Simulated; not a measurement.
# Cu4SnS4: results and run times by method

The system is a periodic cell of composition Cu4SnS4. A run at the r²SCAN level (36 atoms, 4×6×6 k mesh) needed 28 min, on 8 threads of an Intel Xeon at 2.5 GHz (Skylake/Cascade Lake).

Cell: 36 atoms, space group Pnma, edges of 13.277, 7.537 and 6.394 Å, angles of 90°, 17.77 Å³ per atom. Single points with forces, stress, bands on a path, DOS, populations and fields on a grid, run with an electronic-structure code. Settings: a 4×6×6 k mesh; no spin polarisation. Each one ran with 8 threads of an Intel Xeon at 2.5 GHz (Skylake/Cascade Lake).

| Method | Basis | Gap (eV) | Pressure (GPa) | Largest force (eV/Å) | Wall time |
| --- | --- | --- | --- | --- | --- |
| PBEsol | PAW, 420 eV | none | 0.0 | 0.003 | 19 min |
| r²SCAN | PAW, 500 eV | none | 2.0 | 0.315 | 28 min |

No ratio is drawn from the two times, since the runs differ in settings.

The r²SCAN run was launched with `dft run input.yaml --threads 8 --pin off --max-ram 22528MiB --backend cpu --events-out ev --progress --plain --runs-dir out`.

Each time is the wall time of a single run on a shared host, where other jobs can slow it. The times of the program are those of a development build of December 2026. Results belong to these settings; their convergence is not shown here.
